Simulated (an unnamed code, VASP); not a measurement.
# Li3As3Te at 2 levels of theory: results, times and hardware

The system is a crystal of composition Li3As3Te. A relaxation of cell and atoms at the r²SCAN+rVV10 level (7 atoms, 6×6×4 k mesh) finished in 2.8 min in the unnamed code, on 4 threads of an Arm Neoverse V1.

Starting cell: 7 atoms, space group Cm, edges of 6.885, 6.885 and 5.887 Å, angles of 93.2°, 93.2° and 31°, 20.48 Å³ per atom. Relaxation of cell and atoms, computed with the unnamed code. Settings: plane waves to 500 eV with PAW; a 6×6×4 k mesh; no spin polarisation. r²SCAN+rVV10 took 2.8 min on 4 threads of an Arm Neoverse V1. Result: relaxed volume 20.98 Å³/atom, no gap.

The cell is the same as at the start above. Single point with forces and stress, run with VASP 6.6.1. Settings: plane waves to 750 eV with PAW (As, Li_sv, Te); a 6×6×4 k mesh; no spin polarisation; PBEsol. Result: no gap, pressure 0.1 GPa, largest force 0.046 eV/Å.

The r²SCAN+rVV10 run was launched with `dft run input.yaml --threads 4 --pin off --max-ram 4608MiB --backend cpu --events-out ev --progress --plain --runs-dir out`.

Each time is the wall time of a single run on a shared host, where other jobs can slow it. The unnamed code was a development build of December 2026, and later builds may differ in speed. Results belong to these settings; their convergence is not shown here.
